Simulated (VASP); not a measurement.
# TiO2: results and run times by method

The system is a periodic cell of composition TiO2. A run at the r²SCAN level (6 atoms, 2×2×4 k mesh) took 1.9 min in VASP, with 1 MPI rank on an AMD EPYC (Zen 5).

Cell: 6 atoms, edges of 4.590, 4.590 and 2.960 Å, angles of 90°, 10.39 Å³ per atom. Single points with forces and stress, run with VASP 6.6.1. Settings: a 2×2×4 k mesh; no spin polarisation.

| Method | Basis | Gap (eV) | Pressure (GPa) | Largest force (eV/Å) | Wall time | Hardware | Notes |
| --- | --- | --- | --- | --- | --- | --- | --- |
| PBE | PAW (O, Ti_sv), 600 eV | 1.81 | 5.9 | 0.224 | 44 s | 1 MPI rank, AMD EPYC (Zen 3) |  |
| r²SCAN | PAW (O, Ti_sv), 660 eV | 2.19 | 1.2 | 0.205 | 1.9 min | 1 MPI rank, AMD EPYC (Zen 5) | also fields on a grid |

No ratio is drawn from the two times, since the runs differ in hardware and settings. The time of r²SCAN includes a first step with PBE, which took 26 s.

Each step of the r²SCAN run was launched with `mpirun -np 1 vasp_std > vasp.out`.

Times are wall-clock times, each measured once on a shared host, where other jobs can slow it. Gaps are read on the k mesh, which can miss the band edges. The results hold for the settings shown, and need not be converged.
